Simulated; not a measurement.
What PBE and CCSD(T) cost for HgF4

HgF4 has 5 atoms, and is taken here as neutral and with spin multiplicity 1. A run at the CCSD(T)/def2-TZVPP level (183 basis functions) needed 2.6 min, on 4 threads of an Arm Neoverse V1, building on an earlier run. Every run below took under five minutes.

Neighbour distances: Hg–F 1.90 Å. Single points, run with an electronic-structure code. Settings: no search from other starts; core potential; started from an earlier run. Hardware for each run: 4 threads of an Arm Neoverse V1.

Method     Basis                       Energy (hartree)  Correlation energy (hartree)  HOMO–LUMO gap (eV)  Wall time  Notes
PBE-D4     def2-TZVP (167 functions)   −552.56290        –                             2.32                1.6 s      also forces
revPBE-D4  def2-TZVP (167 functions)   −552.84413        –                             2.33                1.3 s
r²SCAN-D4  def2-TZVP (167 functions)   −552.79822        –                             2.71                2.8 s
LC-ωPBE    def2-TZVP (167 functions)   −552.66836        –                             9.94                1.6 s
PBE0-D4    def2-TZVP (167 functions)   −552.48237        –                             5.13                2.2 s
ωB97X-V    def2-TZVP (167 functions)   −552.68535        –                             9.71                4.0 s
MP2        def2-TZVP (167 functions)   −551.72092        −1.53595                      –                   1.9 s      4 frozen orbitals
CCSD(T)    def2-TZVPP (183 functions)  −551.92582        −1.73344                      –                   2.6 min    4 frozen orbitals

No ratio to PBE-D4/def2-TZVP is drawn for the higher levels, since the runs differ in settings.

The CCSD(T)/def2-TZVPP run was launched with:
    dft run in.yaml --threads 4 --pin off --events-out ev --progress --plain --max-ram 4787MiB

Times are wall-clock times, each measured once on a host shared with other jobs, which makes it rough. The program was a development build of December 2026, and later builds may differ in speed. Results belong to these settings; their convergence is not shown here.
